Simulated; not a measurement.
# LiGeH3Te: results and run times by method

LiGeH3Te has 6 atoms, and is taken here as neutral and with spin multiplicity 1. A run at the r²SCAN-D4/def2-SVP level (82 basis functions) finished in 1.8 s, on 2 threads of an Intel Xeon at 2.7 GHz. Every run below took under ten seconds.

Neighbour distances: Ge–Te 2.59 Å, Li–Ge 2.64 Å, Te–H 1.67 Å, Li–H 1.65 to 1.66 Å. Single points, computed with an electronic-structure code. Each one ran with 2 threads of an Intel Xeon at 2.7 GHz.

| Method | Basis | Energy (hartree) | Wall time | Notes |
| --- | --- | --- | --- | --- |
| r²SCAN-D4 | def2-SVP (82 functions) | −2354.16633 | 1.8 s | no search from other starts; core potential |
| HF | STO-3G (53 functions) | −8607.92509 | 0.78 s |  |

No ratio is drawn from the two times, since the runs differ in settings.

The r²SCAN-D4/def2-SVP run was launched with `dft run input.yaml --threads 2 --pin off --max-ram 4350MiB --events-out events.jsonl --progress --plain --runs-dir runs`.

Times are wall-clock times, each measured once on a host shared with other jobs, which makes it rough. The times of the program are those of a development build of December 2026. Unless noted, its times include a search for a lower state from other starts. The results hold for the settings shown, and need not be converged.
